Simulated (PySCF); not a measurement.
# Timings for C20H8S4: BLYP and PBE0

C20H8S4 (SMILES c1c2sc3cc4cc5sc6cc1c1cc6cc-5sc4cc3cc-2s1) has 32 atoms, and is taken here as neutral and with spin multiplicity 1. An NMR calculation at the PBE0/pcSseg-1 level (476 basis functions) needed 88 s in PySCF, on 2 threads of an Arm Neoverse V2.

Neighbour distances: C–S 1.77 to 1.80 Å, C–C 1.36 to 1.44 Å, C–H 1.08 Å. NMR calculations, run with PySCF 2.14.0 (with in-house routines). Settings: density fitting.
- BLYP (def2-SVP, 392 functions): 64 s on 1 thread of an Arm Neoverse V2; mean C shielding 72.1 ppm, mean H shielding 26.88 ppm, HOMO–LUMO gap 0.48 eV
- PBE0 (pcSseg-1, 476 functions): 88 s on 2 threads of an Arm Neoverse V2; mean C shielding 65.7 ppm, mean H shielding 26.10 ppm, HOMO–LUMO gap 1.52 eV

No cost ratio is given, since the runs differ in hardware and settings.

Each time is the wall time of a single run on a host shared with other jobs, which makes it rough. Results belong to these settings; their convergence is not shown here.
